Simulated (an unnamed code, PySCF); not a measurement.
C3H12BN at 13 levels of theory: results, times and hardware

C3H12BN has 17 atoms, and is taken here as neutral and with spin multiplicity 1. A run at the CCSD(T)/def2-TZVPP level (323 basis functions) finished in 48 s in the unnamed code, on 8 threads of an Intel Xeon 6975P-C (Granite Rapids).

Neighbour distances: B–N 1.59 Å, B–C 1.59 to 1.87 Å, N–H 1.01 Å, C–H 1.09 to 1.10 Å. No bond of normal length joins C3H11BN and H, which come within 1.32 Å. The geometry comes from a search for a transition state. Single points, run with the unnamed code. Each one ran with 8 threads of an Intel Xeon 6975P-C (Granite Rapids).

Method     Basis                       Energy (hartree)  Correlation energy (hartree)  HOMO–LUMO gap (eV)  Wall time  Notes
LDA        def2-TZVPP (323 functions)  −199.29752        –                             –                   0.75 s
PBE-D4     def2-TZVPP (323 functions)  −200.92309        –                             –                   0.95 s
B97M-V     def2-TZVPP (323 functions)  −201.20585        –                             –                   2.7 s
r²SCAN-D4  def2-TZVPP (323 functions)  −201.07873        –                             –                   1.5 s
HF         STO-3G (37 functions)       −197.24258        –                             –                   0.10 s
B3LYP-D4   def2-TZVPP (323 functions)  −201.23514        –                             –                   1.2 s
PBE0-D4    def2-TZVPP (323 functions)  −200.95814        –                             7.67                1.3 s
ωB97M-V    def2-TZVPP (323 functions)  −201.07499        –                             –                   2.9 s
B2PLYP     def2-TZVPP (323 functions)  −201.00208        –                             –                   2.6 s      5 frozen orbitals
MP2        def2-QZVPP (645 functions)  −200.72826        −0.97003                      –                   14 s       5 frozen orbitals
RPA@PBE    def2-TZVPP (323 functions)  −201.23883        −1.53739                      –                   2.7 s      5 frozen orbitals
CCSD(T)    def2-TZVPP (323 functions)  −200.75417        −1.00583                      –                   48 s       5 frozen orbitals

With matching settings and hardware, B2PLYP/def2-TZVPP took about as long as B97M-V/def2-TZVPP, RPA@PBE/def2-TZVPP about as long and CCSD(T)/def2-TZVPP about 18 times as long. No ratio to B97M-V/def2-TZVPP is drawn for MP2/def2-QZVPP, since the runs differ in settings.

Neighbour distances: B–N 1.59 Å, B–C 1.59 to 1.87 Å, N–H 1.01 Å, C–H 1.09 to 1.10 Å. No bond of normal length joins C3H11BN and H, which come within 1.32 Å. The geometry comes from a search for a transition state. Single points, computed with PySCF 2.14.0. Settings: density fitting. Each one ran with 2 threads of an AMD EPYC 7R43 (Zen 3).

Method     Basis                       Energy (hartree)  Correlation energy (hartree)  HOMO–LUMO gap (eV)  Dipole (D)  Notes
PBE-D4     def2-TZVPP (323 functions)  −200.92324        –                             5.61                1.51
r²SCAN-D4  def2-TZVPP (323 functions)  −201.07884        –                             6.51                1.52
ωB97M-V    def2-TZVPP (323 functions)  −201.07512        –                             11.26               1.53
PBE-QIDH   def2-TZVPP (323 functions)  −200.92247        –                             –                   –           5 frozen orbitals
MP2        def2-TZVPP (323 functions)  −200.66187        −0.91356                      –                   –           5 frozen orbitals
CCSD(T)    def2-SVP (130 functions)    −200.36425        −0.83684                      –                   –           5 frozen orbitals

The CCSD(T)/def2-TZVPP run was launched with:
    dft run in.yaml --threads 8 --pin off --events-out ev --progress --plain --max-ram 19148MiB

Each time is the wall time of a single run on a host shared with other jobs, which makes it rough. The times of the unnamed code are those of a development build of December 2026. Unless noted, its times include a search for a lower state from other starts. Results belong to these settings; their convergence is not shown here.
